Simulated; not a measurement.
# What PBE and r²SCAN cost for K4CuP2

The system is a crystal of composition K4CuP2. A run at the r²SCAN level (7 atoms, 6×6×6 k mesh) needed 24 s, on 1 thread of an Intel Xeon 6975P-C (Granite Rapids). Every run below took under five minutes.

Cell: 7 atoms, space group R-3m, edges of 9.383 Å, angles of 34.6°, 34.04 Å³ per atom. Single points with forces and stress, computed with an electronic-structure code. Settings: a 6×6×6 k mesh; no spin polarisation. Each one ran with 1 thread of an Intel Xeon 6975P-C (Granite Rapids).

| Method | Basis | Gap (eV) | Pressure (GPa) | Largest force (eV/Å) | Wall time | Notes |
| --- | --- | --- | --- | --- | --- | --- |
| PBE | PAW, 420 eV | none | 0.0 | 0.006 | 80 s | also bands on a path, DOS, Bader charges, populations and fields on a grid |
| r²SCAN | PAW, 500 eV | none | −0.6 | 0.233 | 24 s |  |

No ratio is drawn from the two times, since the runs differ in settings.

The r²SCAN run was launched with `dft run input.yaml --threads 1 --pin off --max-ram 2560MiB --backend cpu --events-out ev --progress --plain --runs-dir out`.

Times are wall-clock times, each measured once on a host shared with other jobs, which makes it rough. The program was a development build of December 2026, and later builds may differ in speed. Results belong to these settings; their convergence is not shown here.
